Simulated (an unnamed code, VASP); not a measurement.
K2ZnI4: results and run times by method

The system is a crystal of composition K2ZnI4. A relaxation of cell and atoms at the r²SCAN+rVV10 level (7 atoms, 4×4×4 k mesh) finished in 6.0 min in the unnamed code, on 4 threads of an Arm Neoverse V1.

Starting cell: 7 atoms, space group I-42m, edges of 8.326 Å, angles of 120.6°, 120.6° and 89°, 57.78 Å³ per atom. Relaxation of cell and atoms, computed with the unnamed code. Further output: fields on a grid. Settings: plane waves to 500 eV with PAW; a 4×4×4 k mesh; no spin polarisation. r²SCAN+rVV10 took 6.0 min on 4 threads of an Arm Neoverse V1. Result: relaxed volume 54.23 Å³/atom, gap 4.07 eV.

The cell is the same as at the start above. Single point with forces and stress, computed with VASP 6.6.1. Settings: plane waves to 500 eV with PAW (I, K_sv, Zn); a 4×4×4 k mesh; no spin polarisation; PBEsol. Result: gap 3.72 eV, pressure 0.1 GPa.

The r²SCAN+rVV10 run was launched with:
    dft run input.yaml --threads 4 --pin off --max-ram 4608MiB --backend cpu --events-out ev --progress --plain --runs-dir out

Times are wall-clock times, each measured once on a host shared with other jobs, which makes it rough. The times of the unnamed code are those of a development build of December 2026. Gaps are read on the k mesh, which can miss the band edges. Results belong to these settings; their convergence is not shown here.
